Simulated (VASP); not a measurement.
Sr3Ti2O3 at 2 levels of theory: results, times and hardware

The system is a crystal of composition Sr3Ti2O3. A run at the r²SCAN level (8 atoms, 6×6×6 k mesh) finished in 76 min in VASP, with 1 MPI rank on an AMD EPYC (Zen 5).

Cell: 8 atoms, space group P6/mmm, edges of 6.860, 6.860 and 5.356 Å, angles of 90°, 90° and 120°, 27.29 Å³ per atom. Single points with forces, stress and populations, computed with VASP 6.6.1. Settings: a 6×6×6 k mesh; spin-polarised.

Method  Basis                          Gap (eV)  Pressure (GPa)  Net moment (μB)  Wall time  Hardware
PBE     PAW (O, Sr_sv, Ti_sv), 520 eV  none      −0.5            0.68             20 min     1 MPI rank, virtual AMD Turin
r²SCAN  PAW (O, Sr_sv, Ti_sv), 660 eV  none      −1.3            0.69             76 min     1 MPI rank, AMD EPYC (Zen 5)

No ratio is drawn from the two times, since the runs differ in hardware and settings. The time of r²SCAN includes a first step with PBE, which took 21 min. A busy host probably lengthened the run of PBE.

Each step of the r²SCAN run was launched with:
    mpirun -np 1 vasp_std > vasp.out

Each time is the wall time of a single run on a host shared with other jobs, which makes it rough. The results hold for the settings shown, and need not be converged.
